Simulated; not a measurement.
# Si4H9F: results and run times by method

Si4H9F (SMILES F[SiH]([SiH3])[SiH2][SiH3]) has 14 atoms, and is taken here as neutral and with spin multiplicity 1. A run at the CCSD(T)/def2-SVP level (131 basis functions) finished in 18 s, on 2 threads of an Arm Neoverse V2. Every run below took under a minute.

Neighbour distances: Si–Si 2.36 Å, Si–F 1.64 Å, Si–H 1.49 to 1.50 Å. Single points, run with an electronic-structure code. Each one ran with 2 threads of an Arm Neoverse V2.

| Method | Basis | Energy (hartree) | Correlation energy (hartree) | Wall time | Notes |
| --- | --- | --- | --- | --- | --- |
| MP2 | def2-TZVPP (325 functions) | −1261.29858 | −0.75123 | 13 s | 21 frozen orbitals |
| CCSD(T) | def2-SVP (131 functions) | −1260.68799 | −0.68618 | 18 s | 21 frozen orbitals |

No cost ratio is given, since the runs differ in settings.

Another geometry was used too. Neighbour distances: Si–Si 2.31 to 2.33 Å, Si–F 1.63 Å, Si–H 1.46 to 1.47 Å. Single point, run with an electronic-structure code. Settings: def2-SVP (131 functions); no search from other starts. r²SCAN-D4 took 2.8 s on 2 threads of an Arm Neoverse V2. Result: energy −1262.66000 hartree, HOMO–LUMO gap 5.56 eV.

The CCSD(T)/def2-SVP run was launched with `dft run input.yaml --threads 2 --pin off --max-ram 5220MiB --events-out events.jsonl --progress --plain --runs-dir runs`.

Each time is the wall time of a single run on a host shared with other jobs, which makes it rough. The program was a development build of December 2026, and later builds may differ in speed. Unless noted, its times include a search for a lower state from other starts. Results belong to these settings; their convergence is not shown here.
